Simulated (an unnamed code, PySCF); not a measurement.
# How long does CCSD(T) take for C3H4F3N?

C3H4F3N (SMILES C=NCC(F)(F)F) has 11 atoms, and is taken here as neutral and with spin multiplicity 1. A run at the CCSD(T)/def2-SVP level (118 basis functions) needed 24 s in the unnamed code, on 2 threads of an Intel Xeon Platinum 8259CL (Cascade Lake).

Neighbour distances: C–F 1.33 to 1.34 Å, C–N 1.26 to 1.43 Å, C–C 1.51 Å, C–H 1.10 to 1.11 Å. Single points, computed with the unnamed code. Hardware for each run: 2 threads of an Intel Xeon Platinum 8259CL (Cascade Lake).

| Method | Basis | Energy (hartree) | Correlation energy (hartree) | Wall time | Notes |
| --- | --- | --- | --- | --- | --- |
| MP2 | def2-TZVPP (273 functions) | −470.31098 | −1.42502 | 9.9 s | 7 frozen orbitals |
| CCSD(T) | def2-SVP (118 functions) | −469.49387 | −1.17730 | 24 s | 7 frozen orbitals |

No ratio is drawn from the two times, since the runs differ in settings.

Another geometry was used too. Neighbour distances: C–F 1.34 Å, C–N 1.26 to 1.43 Å, C–C 1.52 Å, C–H 1.10 Å. TDDFT calculation with polarisability, run with PySCF 2.14.0 (with in-house routines). Settings: def2-SVPD (181 functions); density fitting; continuum solvent, cyclohexane; CAM-B3LYP (6 singlets). Result: lowest singlet excitation 5.00 eV, HOMO–LUMO gap 9.65 eV.

Another geometry was used too. Neighbour distances: C–F 1.33 to 1.34 Å, C–N 1.25 to 1.43 Å, C–C 1.52 Å, C–H 1.08 to 1.10 Å. Single point, computed with the unnamed code. Settings: def2-SVP (118 functions); no search from other starts. r²SCAN-D4 took 2.0 s on 2 threads of an Intel Xeon Platinum 8259CL (Cascade Lake). Result: energy −470.40583 hartree.

The CCSD(T)/def2-SVP run was launched with `dft run input.yaml --threads 2 --pin off --max-ram 4350MiB --events-out events.jsonl --progress --plain --runs-dir runs`.

Times are wall-clock times, each measured once on a shared host, where other jobs can slow it. The times of the unnamed code are those of a development build of December 2026. Unless noted, its times include a search for a lower state from other starts. The results hold for the settings shown, and need not be converged.
